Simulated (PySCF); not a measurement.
# How long does B3LYP take for C5H3F3?

C5H3F3 (SMILES FC1C23C(F)C12C3F) has 11 atoms, and is taken here as neutral and with spin multiplicity 1. An NMR calculation at the B3LYP/pcSseg-1 level (151 basis functions) needed 14 s in PySCF, on 1 thread of an Arm Neoverse V1. Every run below took under a minute.

Neighbour distances: C–F 1.34 Å, C–C 1.51 to 1.60 Å, C–H 1.09 Å. NMR calculations, run with PySCF 2.14.0 (with in-house routines). Settings: pcSseg-1 (151 functions); density fitting. Each one ran with 1 thread of an Arm Neoverse V1.
- B97-D: 21 s; mean C shielding 113.9 ppm, mean H shielding 26.36 ppm, HOMO–LUMO gap 5.89 eV
- KT2: 21 s; mean C shielding 118.5 ppm, mean H shielding 26.11 ppm, HOMO–LUMO gap 5.99 eV
- B3LYP: 14 s; mean C shielding 111.9 ppm, mean H shielding 26.35 ppm, HOMO–LUMO gap 7.47 eV
- PBE0: 14 s; mean C shielding 118.8 ppm, mean H shielding 26.25 ppm, HOMO–LUMO gap 7.98 eV
- WP04: 14 s; mean C shielding 103.4 ppm, mean H shielding 26.57 ppm, HOMO–LUMO gap 6.79 eV

With matching settings and hardware, PBE0 took about 0.66 times as long as B97-D. A ratio under one can come from fewer iterations or a quieter host.

Each time is the wall time of a single run on a host shared with other jobs, which makes it rough. The results hold for the settings shown, and need not be converged.
